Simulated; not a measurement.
# Timings for Ga12O16: PBE, HSE06 and more

The system is a supercell of composition Ga12O16 with a charge of +2 per cell. A run at the HSE06 level (28 atoms, 1×1×1 shifted k mesh) took 11 s, on one NVIDIA H100 GPU and 2 threads of an AMD EPYC 7R13 (Zen 3), building on an earlier run.

Cell: 28 atoms, edges of 9.250, 5.877 and 6.416 Å, angles of 103.3°, 103.9° and 90°, 11.75 Å³ per atom. Single points with forces, run with an electronic-structure code. Settings: a 1×1×1 shifted k mesh; no spin polarisation. Each run used one NVIDIA H100 GPU and 2 threads of an AMD EPYC 7R13 (Zen 3).
- PBE (plane waves to 550 eV with PAW (an earlier set)): 4.7 s; gap 2.62 eV, largest force 0.030 eV/Å
- r²SCAN (plane waves to 500 eV with PAW (an earlier set)): 3.4 s; gap 2.94 eV, largest force 0.402 eV/Å
- HSE06 (plane waves to 420 eV with PAW (an earlier set); started from an earlier run; also populations and analysis of states): 11 s; gap 3.70 eV, largest force 0.555 eV/Å

No ratio to PBE is drawn for r²SCAN or HSE06, since the runs differ in settings. At one k point in this cell, the results of HSE06 may be off.

Each time is the wall time of a single run on a shared host, where other jobs can slow it. Other jobs may have used the GPU too. The program was a development build of December 2026, and later builds may differ in speed. Gaps lie between the cell's highest filled and lowest empty level on the k mesh. The 1×1×1 mesh is coarse, and a denser one would cost more. Results belong to these settings; their convergence is not shown here.
